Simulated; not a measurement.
# How long does r²SCAN take for GeSi2H5?

GeSi2H5 (SMILES [SiH+]=[GeH][SiH3]) has 8 atoms, and is taken here with a charge of +1 and with spin multiplicity 1. A run at the r²SCAN-D4/def2-SVP level (93 basis functions) finished in 1.8 s, on 2 threads of an Intel Xeon Platinum 8259CL (Cascade Lake).

Neighbour distances: Ge–Si 2.28 to 2.54 Å, Ge–H 1.59 Å, Si–H 1.46 to 1.48 Å. Single points, run with an electronic-structure code. Each run used 2 threads of an Intel Xeon Platinum 8259CL (Cascade Lake).
- r²SCAN-D4 (def2-SVP, 93 functions; no search from other starts): 1.8 s; energy −2658.11080 hartree, HOMO–LUMO gap 2.02 eV
- HF (STO-3G, 41 functions): 0.38 s; energy −2625.56564 hartree

No cost ratio is given, since the runs differ in settings.

The r²SCAN-D4/def2-SVP run was launched with `dft run input.yaml --threads 2 --pin off --max-ram 4350MiB --events-out events.jsonl --progress --plain --runs-dir runs`.

Each time is the wall time of a single run on a shared host, where other jobs can slow it. The times of the program are those of a development build of December 2026. Unless noted, its times include a search for a lower state from other starts. Results belong to these settings; their convergence is not shown here.
